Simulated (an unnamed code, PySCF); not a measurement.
# What r²SCAN cost for CH10N2OSi2

CH10N2OSi2 (SMILES CN([SiH3])[SiH](N)O) has 16 atoms, and is taken here as neutral and with spin multiplicity 1.

Neighbour distances include: Si–O 1.63 Å, Si–N 1.73 to 1.74 Å, C–N 1.45 Å, Si–H 1.45 to 1.47 Å. Single points, computed with the unnamed code. Hardware for each run: 4 threads of an Arm Neoverse V1.
- r²SCAN-D4 (def2-SVP, 142 functions; no search from other starts): 2.3 s; energy −807.41019 hartree
- HF (STO-3G, 48 functions): 0.20 s; energy −795.82788 hartree

No ratio is drawn from the two times, since the runs differ in settings.

Another geometry was used too. Neighbour distances include: Si–O 1.63 Å, Si–N 1.72 to 1.74 Å, C–N 1.45 Å, Si–H 1.46 to 1.47 Å. NMR calculation with field gradients and fields on a grid, computed with PySCF 2.14.0 (with in-house routines). Settings: pcSseg-1 (166 functions); density fitting; PBE0. Result: mean C shielding 155.4 ppm, mean H shielding 28.73 ppm, HOMO–LUMO gap 7.46 eV.

The r²SCAN-D4/def2-SVP run was launched with `dft run input.yaml --threads 4 --pin off --max-ram 7830MiB --events-out events.jsonl --progress --plain --runs-dir runs`.

Times are wall-clock times, each measured once on a host shared with other jobs, which makes it rough. The unnamed code was a development build of December 2026, and later builds may differ in speed. Unless noted, its times include a search for a lower state from other starts. Results belong to these settings; their convergence is not shown here.
